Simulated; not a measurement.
WO3: results and run times by method

The system is a crystal of composition WO3. A run at the G₀W₀@HSE06 level (8 atoms, 4×4×4 k mesh) needed 35 s, on one NVIDIA H100 GPU and 2 threads of an AMD EPYC 7R13 (Zen 3). Every run below took under five minutes.

Cell: 8 atoms, space group P4/nmm, edges of 5.303, 5.303 and 3.935 Å, angles of 90°, 13.83 Å³ per atom. Single points, computed with an electronic-structure code. Settings: no spin polarisation.

Method       Basis        k mesh         Gap (eV)  Pressure (GPa)  Largest force (eV/Å)  Wall time  Hardware                                              Notes
PBE          PAW, 420 eV  4×4×4 shifted  1.55      7.6             1.090                 2.4 s      2 threads, Intel Xeon Platinum 8259CL (Cascade Lake)  also forces and stress
r²SCAN       PAW, 500 eV  4×4×5          0.94      2.0             0.519                 12 s       4 threads, Arm Neoverse V2                            also forces, stress, bands on a path and band characters
HSE06        PAW, 420 eV  4×4×4          1.75      −0.6            0.018                 27 s       1 × NVIDIA H100 + 2 threads, AMD EPYC 7R13 (Zen 3)    also forces, stress and bands on a path
HSE06        PAW, 420 eV  4×4×6          1.75      −0.6            0.012                 1.8 min    1 × NVIDIA H100 + 2 threads, AMD EPYC 7R13 (Zen 3)    also forces, stress and bands on a path
PBE0         PAW, 420 eV  4×4×4          2.48      −0.5            0.035                 24 s       1 × NVIDIA H100 + 2 threads, AMD EPYC 7R13 (Zen 3)    also forces, stress and bands on a path
G₀W₀@HSE06   PAW, 420 eV  4×4×4          1.74      –               –                     35 s       1 × NVIDIA H100 + 2 threads, AMD EPYC 7R13 (Zen 3)    251 empty bands; screening to 100 eV; contour deformation
G₀W₀@PBEsol  PAW, 420 eV  4×4×4          1.51      –               –                     16 s       1 × NVIDIA H100 + 2 threads, AMD EPYC 7R13 (Zen 3)    556 empty bands; screening to 170 eV; contour deformation

No ratio to PBE is drawn for the higher levels, since the runs differ in hardware and settings. The 1.74 eV of G₀W₀@HSE06 is a quasiparticle gap; its starting point has 1.75 eV.

The starting cell is the same as above. Relaxations of cell and atoms, run with an electronic-structure code. Settings: no spin polarisation.

Method  Basis        k mesh  Relaxed volume (Å³/atom)  Gap (eV)  Wall time  Hardware
PBE     PAW, 420 eV  5×5×7   14.33                     0.62      20 s       4 threads, Arm Neoverse V2
r²SCAN  PAW, 500 eV  6×6×8   13.94                     0.94      2.5 min    2 threads, Intel Xeon at 2.5 GHz (Skylake/Cascade Lake)

No cost ratio is given, since the runs differ in hardware and settings.

The r²SCAN (relaxation) run was launched with:
    dft run input.yaml --threads 2 --pin off --max-ram 5120MiB --backend cpu --events-out ev --progress --plain --runs-dir out

Each time is the wall time of a single run on a shared host, where other jobs can slow it. Other jobs may have used the GPU too. The program was a development build of December 2026, and later builds may differ in speed. Gaps are read on the k mesh, which can miss the band edges. The results hold for the settings shown, and need not be converged.
